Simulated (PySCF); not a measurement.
C13H17BO3: results and run times by method

C13H17BO3 (SMILES CC1(C)OB(c2ccc(C=O)cc2)OC1(C)C) has 34 atoms, and is taken here as neutral and with spin multiplicity 1. An NMR calculation at the B3LYP/pcSseg-1 level (374 basis functions) finished in 11 min in PySCF, on 1 thread of an AMD EPYC 9R14 (Zen 4).

Neighbour distances include: C–O 1.21 to 1.43 Å, B–O 1.36 Å, C–C 1.38 to 1.57 Å, B–C 1.57 Å. NMR calculations, computed with PySCF 2.14.0 (with in-house routines). Settings: pcSseg-1 (374 functions); density fitting. Hardware for each run: 1 thread of an AMD EPYC 9R14 (Zen 4).

Method  Mean C shielding (ppm)  Mean H shielding (ppm)  HOMO–LUMO gap (eV)  Wall time
PBE     81.4                    28.10                   2.91                12 min
B3LYP   79.4                    28.31                   5.00                11 min
PBE0    85.3                    28.17                   5.43                11 min

No ratio to PBE is drawn for B3LYP or PBE0, because of possibly different loads on the hosts. A busy host probably lengthened the runs of PBE, B3LYP and PBE0.

Each time is the wall time of a single run on a shared host, where other jobs can slow it. Results belong to these settings; their convergence is not shown here.
